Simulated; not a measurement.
# The cost of calculations on C3H3BBrNO

C3H3BBrNO (SMILES Bc1ncc(Br)o1) has 10 atoms, and is taken here as neutral and with spin multiplicity 1. A run at the CCSD(T)/def2-SVP level (131 basis functions) finished in 18 s, on 2 threads of an Intel Xeon 6975P-C (Granite Rapids).

Neighbour distances include: C–Br 1.85 Å, C–O 1.33 to 1.40 Å, C–N 1.32 to 1.35 Å, C–C 1.38 Å. Single points, run with an electronic-structure code. Each run used 2 threads of an Intel Xeon 6975P-C (Granite Rapids).

| Method | Basis | Energy (hartree) | Correlation energy (hartree) | Wall time | Notes |
| --- | --- | --- | --- | --- | --- |
| MP2 | def2-TZVPP (276 functions) | −2843.08392 | −1.27011 | 9.3 s | 15 frozen orbitals |
| CCSD(T) | def2-SVP (131 functions) | −2842.29236 | −1.10549 | 18 s | 15 frozen orbitals |

No ratio is drawn from the two times, since the runs differ in settings.

Another geometry was used too. Neighbour distances include: C–Br 1.86 Å, C–O 1.33 to 1.37 Å, C–N 1.31 to 1.34 Å, C–C 1.38 Å. Single point, run with an electronic-structure code. Settings: def2-SVP (131 functions); no search from other starts. r²SCAN-D4 took 1.7 s on 2 threads of an Intel Xeon 6975P-C (Granite Rapids). Result: energy −2844.39096 hartree, HOMO–LUMO gap 3.51 eV.

The CCSD(T)/def2-SVP run was launched with `dft run input.yaml --threads 2 --pin off --max-ram 5220MiB --events-out events.jsonl --progress --plain --runs-dir runs`.

Times are wall-clock times, each measured once on a host shared with other jobs, which makes it rough. The times of the program are those of a development build of December 2026. Unless noted, its times include a search for a lower state from other starts. Results belong to these settings; their convergence is not shown here.
